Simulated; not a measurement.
# The cost of calculations on KLi2H3O3

The system is a crystal of composition KLi2H3O3. A run at the HSE06 level (18 atoms, 4×4×4 k mesh) finished in 41 s, on one NVIDIA H100 GPU and 4 threads of an AMD EPYC 7R13 (Zen 3).

Cell: 18 atoms, space group P2_1/m, edges of 5.705, 5.064 and 6.004 Å, angles of 90°, 102.7° and 90°, 9.40 Å³ per atom. Single points with forces, stress and bands on a path, run with an electronic-structure code. Settings: no spin polarisation. Each run used one NVIDIA H100 GPU and 4 threads of an AMD EPYC 7R13 (Zen 3).
- PBE (plane waves to 420 eV with PAW; 6×6×4 mesh; also fields on a grid): 5.3 s; gap 4.77 eV, pressure 2.9 GPa, largest force 0.454 eV/Å
- r²SCAN (plane waves to 500 eV with PAW; 6×6×4 mesh): 4.7 s; gap 5.43 eV, pressure 0.0 GPa, largest force 0.003 eV/Å
- HSE06 (plane waves to 420 eV with PAW; 4×4×4 mesh; also fields on a grid): 41 s; gap 6.49 eV, pressure 0.4 GPa, largest force 0.180 eV/Å
- PBE0 (plane waves to 420 eV with PAW; 4×4×4 mesh): 51 s; gap 7.23 eV, pressure 0.3 GPa, largest force 0.174 eV/Å

No ratio to PBE is drawn for r²SCAN, HSE06 or PBE0, since the runs differ in settings.

Starting cell: 18 atoms, space group P2_1/m, edges of 5.787, 5.168 and 6.157 Å, angles of 90°, 103.3° and 90°, 9.96 Å³ per atom. Relaxation of cell and atoms, run with an electronic-structure code. Settings: plane waves to 500 eV with PAW; a 4×4×4 k mesh; no spin polarisation. r²SCAN took 13 s on one NVIDIA H100 GPU and 4 threads of an AMD EPYC 7R13 (Zen 3). Result: relaxed volume 9.40 Å³/atom, gap 5.43 eV.

Times are wall-clock times, each measured once on a host shared with other jobs, which makes it rough. Other jobs may have used the GPU too. The program was a development build of December 2026, and later builds may differ in speed. Gaps are read on the k mesh, which can miss the band edges. The results hold for the settings shown, and need not be converged.
